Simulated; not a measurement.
BSiHCl2F2: results and run times by method

BSiHCl2F2 (SMILES F[BH-](F)[Si+](Cl)Cl) has 7 atoms, and is taken here as neutral and with spin multiplicity 1. A run at the r²SCAN-D4/def2-SVP level (101 basis functions) took 1.8 s, on 1 thread of an Intel Xeon 6975P-C (Granite Rapids). Every run below took under ten seconds.

Neighbour distances: Si–Cl 2.00 to 2.01 Å, B–Si 2.12 Å, B–F 1.36 to 1.38 Å, B–H 1.18 Å. Single points, run with an electronic-structure code. Hardware for each run: 1 thread of an Intel Xeon 6975P-C (Granite Rapids).

Method     Basis                     Energy (hartree)  HOMO–LUMO gap (eV)  Wall time  Notes
r²SCAN-D4  def2-SVP (101 functions)  −1434.44667       2.90                1.8 s      no search from other starts
HF         STO-3G (43 functions)     −1415.92222       –                   0.24 s

No ratio is drawn from the two times, since the runs differ in settings.

The r²SCAN-D4/def2-SVP run was launched with:
    dft run input.yaml --threads 1 --pin off --max-ram 2610MiB --events-out events.jsonl --progress --plain --runs-dir runs

Times are wall-clock times, each measured once on a shared host, where other jobs can slow it. The program was a development build of December 2026, and later builds may differ in speed. Unless noted, its times include a search for a lower state from other starts. The results hold for the settings shown, and need not be converged.
